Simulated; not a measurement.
# How long does r²SCAN take for CH7AlBeSi?

CH7AlBeSi has 11 atoms, and is taken here as neutral and with spin multiplicity 1. A run at the r²SCAN-D4/def2-SVP level (94 basis functions) finished in 1.9 s, on 2 threads of an Arm Neoverse V1. Every run below took under ten seconds.

Neighbour distances include: Al–Si 2.68 Å, Si–C 1.76 Å, Al–C 1.99 Å, Be–Si 2.23 Å. No bond of normal length joins CH5AlBeSi, H and H, which come within 0.82 Å. Single points, run with an electronic-structure code. Each run used 2 threads of an Arm Neoverse V1.
- r²SCAN-D4 (def2-SVP, 94 functions; no search from other starts): 1.9 s; energy −588.50178 hartree
- HF (STO-3G, 35 functions): 0.16 s; energy −580.30415 hartree

No cost ratio is given, since the runs differ in settings.

The r²SCAN-D4/def2-SVP run was launched with `dft run input.yaml --threads 2 --pin off --max-ram 4350MiB --events-out events.jsonl --progress --plain --runs-dir runs`.

Each time is the wall time of a single run on a host shared with other jobs, which makes it rough. The times of the program are those of a development build of December 2026. Unless noted, its times include a search for a lower state from other starts. The results hold for the settings shown, and need not be converged.
